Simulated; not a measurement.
# The cost of calculations on CH3BeBrSi

CH3BeBrSi (SMILES [SiH2]=[CH][Be][Br]) has 7 atoms, and is taken here as neutral and with spin multiplicity 3, which need not be its ground state. A run at the PBE0/def2-TZVPD level (186 basis functions) finished in 8.4 s, on 2 threads of an Arm Neoverse V1.

Neighbour distances include: Be–Br 1.97 Å, Si–C 1.71 Å, Be–C 1.63 Å, Si–H 1.49 Å. Single point, run with an electronic-structure code. Settings: def2-TZVPD (186 functions); unrestricted. PBE0 took 8.4 s on 2 threads of an Arm Neoverse V1. Result: energy −2917.76054 hartree.

Another geometry was used too. Neighbour distances include: Be–Br 1.97 Å, Si–C 1.77 Å, Be–C 1.65 Å, Si–H 1.46 Å. Single point, run with an electronic-structure code. Settings: def2-SVP (88 functions); unrestricted; no search from other starts. r²SCAN-D4 took 2.8 s on 2 threads of an Arm Neoverse V1. Result: energy −2917.72676 hartree.

The PBE0/def2-TZVPD run was launched with `dft run input.yaml --threads 2 --pin off --max-ram 4350MiB --events-out events.jsonl --progress --plain --runs-dir runs`.

Each time is the wall time of a single run on a host shared with other jobs, which makes it rough. The program was a development build of December 2026, and later builds may differ in speed. Unless noted, its times include a search for a lower state from other starts. The results hold for the settings shown, and need not be converged.
